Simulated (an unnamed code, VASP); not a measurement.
# ZrAl14 at 2 levels of theory: results, times and hardware

The system is a slab of composition ZrAl14. A relaxation of the atoms at the r²SCAN level (15 atoms, 6×6×1 k mesh) finished in 36 s in the unnamed code, on 4 threads of an Intel Xeon Platinum 8259CL (Cascade Lake).

Starting cell: 15 atoms, edges of 4.888, 4.888 and 21.217 Å, angles of 90°, 90° and 120°. Relaxation of the atoms, computed with the unnamed code. Settings: plane waves to 500 eV with PAW (an earlier set); a 6×6×1 k mesh; no spin polarisation. r²SCAN took 36 s on 4 threads of an Intel Xeon Platinum 8259CL (Cascade Lake). Result: no gap.

Another structure of this composition, at the start: 15 atoms, edges of 4.949, 4.949 and 21.332 Å, angles of 90°, 90° and 120°. Relaxation of the atoms, computed with VASP 6.6.1. Settings: plane waves to 450 eV with PAW (Al, Zr_sv); a 6×6×1 k mesh; no spin polarisation; PBE. Result: no gap.

The r²SCAN run was launched with `dft run input.yaml --threads 4 --pin off --max-ram 10240MiB --backend cpu --events-out ev --progress --plain --runs-dir out`.

Times are wall-clock times, each measured once on a shared host, where other jobs can slow it. The unnamed code was a development build of December 2026, and later builds may differ in speed. Results belong to these settings; their convergence is not shown here.
